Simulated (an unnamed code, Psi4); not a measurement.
# What HF and B2GP-PLYP cost for C3H6S3

C3H6S3 (SMILES C1SCSCS1) has 12 atoms, and is taken here as neutral and with spin multiplicity 3, which need not be its ground state. A run at the B2GP-PLYP/cc-pVTZ level (276 basis functions) took 7.5 s in the unnamed code, on one NVIDIA H100 GPU and 2 threads of an AMD EPYC 7R13 (Zen 3).

Neighbour distances: C–S 1.80 Å, C–H 1.09 Å. Single points, computed with the unnamed code. Settings: unrestricted. Each one ran with 1 thread of an Arm Neoverse V2.
- HF (3-21G, 78 functions): 31 s; energy −1302.88815 hartree
- B3LYP (6-31G*, 114 functions): 2.6 min; energy −1312.30482 hartree

No ratio is drawn from the two times, since the runs differ in settings.

The geometry is the same as above. Single points, run with Psi4 1.11. Settings: 6-31G* (108 functions); unrestricted. Hardware for each run: 1 thread of an Intel Xeon Platinum 8259CL (Cascade Lake).
- HF (also forces): energy −1309.42118 hartree, dipole 2.67 D
- MP2 (18 frozen orbitals): energy −1310.16475 hartree, correlation energy −0.74357 hartree

Neighbour distances: C–S 1.80 Å, C–H 1.09 Å. Single point with forces, run with the unnamed code. Settings: cc-pVTZ (276 functions); unrestricted; density fitting. B2GP-PLYP (18 frozen orbitals) took 7.5 s on one NVIDIA H100 GPU and 2 threads of an AMD EPYC 7R13 (Zen 3). Result: energy −1311.75871 hartree.

The B2GP-PLYP/cc-pVTZ run was launched with `dft run in.yaml --threads 2 --pin off --events-out ev --progress --plain --max-ram 22528MiB --backend cuda --devices 0, --max-vram 18GiB`.

Each time is the wall time of a single run on a shared host, where other jobs can slow it. Other jobs may have used the GPU too. The times of the unnamed code are those of a development build of December 2026. Unless noted, its times include a search for a lower state from other starts. Results belong to these settings; their convergence is not shown here.
